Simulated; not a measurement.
# The cost of calculations on LiYSe2

The system is a crystal of composition LiYSe2. A run at the HSE06 level (4 atoms, 4×4×4 k mesh) needed 2.5 min, on 2 threads of an Arm Neoverse N1. Every run below took under five minutes.

Cell: 4 atoms, space group P4/mmm, edges of 4.081, 4.081 and 5.548 Å, angles of 90°, 23.10 Å³ per atom. Single points with forces, stress and bands on a path, run with an electronic-structure code. Settings: no spin polarisation. Hardware for each run: 2 threads of an Arm Neoverse N1.

| Method | Basis | k mesh | Gap (eV) | Pressure (GPa) | Wall time | Notes |
| --- | --- | --- | --- | --- | --- | --- |
| PBE | PAW, 420 eV | 6×6×6 | 0.20 | 0.3 | 12 s | also fields on a grid |
| r²SCAN | PAW, 500 eV | 6×6×6 | 0.54 | 0.0 | 19 s |  |
| HSE06 | PAW, 420 eV | 4×4×4 | 0.95 | −0.4 | 2.5 min | also fields on a grid |
| PBE0 | PAW, 420 eV | 4×4×4 | 1.64 | −0.4 | 2.5 min |  |
| dielectric-dependent PBE hybrid | PAW, 420 eV | 4×4×4 | 0.94 | 0.0 | 4.7 min |  |

No ratio to PBE is drawn for the higher levels, since the runs differ in settings.

Starting cell: 4 atoms, space group P4/mmm, edges of 4.087, 4.087 and 5.559 Å, angles of 90°, 23.22 Å³ per atom. Relaxations of cell and atoms, run with an electronic-structure code. Settings: a 6×6×4 k mesh; no spin polarisation. Each one ran with 2 threads of an Arm Neoverse N1.

| Method | Basis | Relaxed volume (Å³/atom) | Gap (eV) | Wall time | Notes |
| --- | --- | --- | --- | --- | --- |
| LDA | PAW, 420 eV | 21.64 | none | 25 s |  |
| r²SCAN | PAW, 500 eV | 23.10 | 0.53 | 41 s | also fields on a grid |

No cost ratio is given, since the runs differ in settings.

The HSE06 run was launched with `dft run input.yaml --threads 2 --pin off --max-ram 2211MiB --backend cpu --events-out ev --progress --plain --runs-dir out`.

Times are wall-clock times, each measured once on a host shared with other jobs, which makes it rough. The times of the program are those of a development build of December 2026. Gaps are read on the k mesh, which can miss the band edges. Results belong to these settings; their convergence is not shown here.
